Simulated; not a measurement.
# AuF4: results and run times by method

AuF4 has 5 atoms, and is taken here with a charge of −1 and with spin multiplicity 1. A run at the CCSD(T)/def2-SVPD level (127 basis functions) needed 23 s, on 2 threads of an Arm Neoverse V1, building on an earlier run.

Neighbour distances: Au–F 1.93 Å. Single points, computed with an electronic-structure code. Settings: no search from other starts; core potential; started from an earlier run. Hardware for each run: 2 threads of an Arm Neoverse V1.

| Method | Basis | Energy (hartree) | Correlation energy (hartree) | HOMO–LUMO gap (eV) | Wall time | Notes |
| --- | --- | --- | --- | --- | --- | --- |
| BLYP-D4 | def2-TZVPD (203 functions) | −535.35784 | – | 2.89 | 2.9 s |  |
| revPBE-D4 | def2-TZVPD (203 functions) | −535.33873 | – | 2.86 | 2.8 s |  |
| r²SCAN-D4 | def2-TZVPD (203 functions) | −535.28378 | – | 3.27 | 6.0 s |  |
| HF | def2-TZVPD (203 functions) | −532.73312 | – | 15.22 | 2.3 s |  |
| HSE06-D4 | def2-TZVPD (203 functions) | −534.96609 | – | 4.97 | 4.1 s |  |
| LC-ωPBE | def2-TZVPD (203 functions) | −535.18310 | – | 10.87 | 3.6 s |  |
| PBE0-D4 | def2-TZVPD (203 functions) | −534.98285 | – | 5.76 | 4.3 s |  |
| B2PLYP | def2-TZVPD (203 functions) | −534.97364 | – | – | 8.0 s | 4 frozen orbitals |
| MP2 | def2-TZVPD (203 functions) | −534.24182 | −1.50870 | – | 4.6 s | 4 frozen orbitals |
| RPA@PBE | def2-TZVPD (203 functions) | −534.79317 | −2.16436 | – | 9.0 s | 4 frozen orbitals |
| CCSD(T) | def2-SVPD (127 functions) | −533.47099 | −1.22591 | – | 23 s | 4 frozen orbitals |

No ratio to BLYP-D4/def2-TZVPD is drawn for the higher levels, because of different settings or a start from an earlier run.

The CCSD(T)/def2-SVPD run was launched with `dft run in.yaml --threads 2 --pin off --events-out ev --progress --plain --max-ram 4352MiB`.

Each time is the wall time of a single run on a host shared with other jobs, which makes it rough. The times of the program are those of a development build of December 2026. Results belong to these settings; their convergence is not shown here.
